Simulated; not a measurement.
# Cu8Br5Cl3 at 2 levels of theory: results, times and hardware

The system is a periodic cell of composition Cu8Br5Cl3. A run at the HSE06 level (64 atoms, 1×1×1 k mesh) finished in 27 s, on one NVIDIA GB200 GPU and 8 threads of an Arm Neoverse V2. Every run below took under a minute.

Cell: 64 atoms, space group P1, edges of 10.945 Å, angles of 90°, 20.49 Å³ per atom. Single points with forces, populations and analysis of states, run with an electronic-structure code. Settings: a 1×1×1 k mesh; no spin polarisation. Each run used one NVIDIA GB200 GPU and 8 threads of an Arm Neoverse V2.

| Method | Basis | Gap (eV) | Largest force (eV/Å) | Wall time |
| --- | --- | --- | --- | --- |
| r²SCAN | PAW, 500 eV | 1.00 | 0.070 | 4.7 s |
| HSE06 | PAW, 420 eV | 2.32 | 0.095 | 27 s |

No cost ratio is given, since the runs differ in settings.

The HSE06 run was launched with `dft run in.yaml --threads 8 --pin off --max-ram 118750MiB --runs-dir r --events-out ev --progress --plain --backend cuda --devices 0, --max-vram 170GiB`.

Each time is the wall time of a single run on a host shared with other jobs, which makes it rough. Other jobs may have used the GPU too. The times of the program are those of a development build of December 2026. Gaps are read on the k mesh, which can miss the band edges. Results belong to these settings; their convergence is not shown here.
